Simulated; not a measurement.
# The cost of calculations on AlS

AlS has 2 atoms, and is taken here as neutral and with spin multiplicity 4, which need not be its ground state. A run at the CCSD(T)/def2-QZVPP level (140 basis functions) finished in 36 s, on 4 threads of an Arm Neoverse V1. Every run below took under a minute.

Neighbour distances: Al–S 2.03 Å. Single points, computed with an electronic-structure code.

| Method | Basis | Energy (hartree) | Correlation energy (hartree) | Wall time | Hardware | Notes |
| --- | --- | --- | --- | --- | --- | --- |
| PBE | cc-pVDZ (36 functions) | −640.18306 | – | 3.4 s | 1 thread, AMD EPYC 7R13 (Zen 3) | unrestricted |
| r²SCAN | cc-pVDZ (36 functions) | −640.44090 | – | 7.0 s | 1 thread, AMD EPYC 7R13 (Zen 3) | unrestricted |
| HF | cc-pVDZ (36 functions) | −639.37655 | – | 0.48 s | 1 thread, AMD EPYC 7R13 (Zen 3) | unrestricted |
| B3LYP | cc-pVDZ (36 functions) | −640.52470 | – | 2.9 s | 1 thread, AMD EPYC 7R13 (Zen 3) | unrestricted |
| PBE0 | cc-pVDZ (36 functions) | −640.24236 | – | 2.4 s | 1 thread, AMD EPYC 7R13 (Zen 3) | unrestricted |
| ωB97M-V | cc-pVDZ (36 functions) | −640.44775 | – | 7.0 s | 1 thread, AMD EPYC 7R13 (Zen 3) | unrestricted |
| B2PLYP | cc-pVDZ (36 functions) | −640.23381 | – | 2.4 s | 1 thread, AMD EPYC 7R13 (Zen 3) | 10 frozen orbitals; unrestricted |
| MP2 | 6-31G (26 functions) | −639.35038 | −0.04891 | 0.57 s | 1 thread, AMD EPYC 9B14 | no frozen orbitals; restricted open-shell |
| RPA@PBE | cc-pVDZ (36 functions) | −639.61394 | −0.25405 | 3.9 s | 1 thread, AMD EPYC 7R13 (Zen 3) | 10 frozen orbitals; unrestricted |
| MRCISD+Q(7,7) | 6-31G (26 functions) | −639.37135 | – | 1.7 s | 1 thread, AMD EPYC 9B14 | restricted open-shell |
| CCSD(T) | cc-pVDZ (36 functions) | −639.52949 | −0.15293 | 2.5 s | 1 thread, AMD EPYC 7R13 (Zen 3) | 10 frozen orbitals; unrestricted |
| CCSD(T) | def2-QZVPP (140 functions) | −639.63253 | −0.22081 | 36 s | 4 threads, Arm Neoverse V1 | 10 frozen orbitals; unrestricted |
| full CI | cc-pVDZ (36 functions) | −639.53635 | – | 26 s | 1 × NVIDIA H100 + 5 threads, AMD EPYC 7R13 (Zen 3) | 10 frozen orbitals; restricted open-shell |

No ratio to PBE/cc-pVDZ is drawn for the higher levels, because of different hardware or settings or searches for a lower state.

Another geometry was used too. No bond of normal length joins Al and S, which come within 3.55 Å. The geometry need not be a minimum. Single points, run with an electronic-structure code. Settings: 6-31G (26 functions); unrestricted. Hardware for each run: 1 thread of an Intel Xeon Platinum 8581C (Emerald Rapids).

| Method | Energy (hartree) | Correlation energy (hartree) | Wall time | Notes |
| --- | --- | --- | --- | --- |
| PBE | −640.11709 | – | 4.2 s |  |
| CCSDT(Q) | −639.37944 | −0.05400 | 4.3 s | 10 frozen orbitals |

No cost ratio is given, because of searches for a lower state.

The CCSD(T)/def2-QZVPP run was launched with `dft run in.yaml --threads 4 --pin off --events-out ev --progress --plain --max-ram 9574MiB`.

Each time is the wall time of a single run on a host shared with other jobs, which makes it rough. The times of the program are those of a development build of December 2026. Unless noted, its times include a search for a lower state from other starts. Results belong to these settings; their convergence is not shown here.
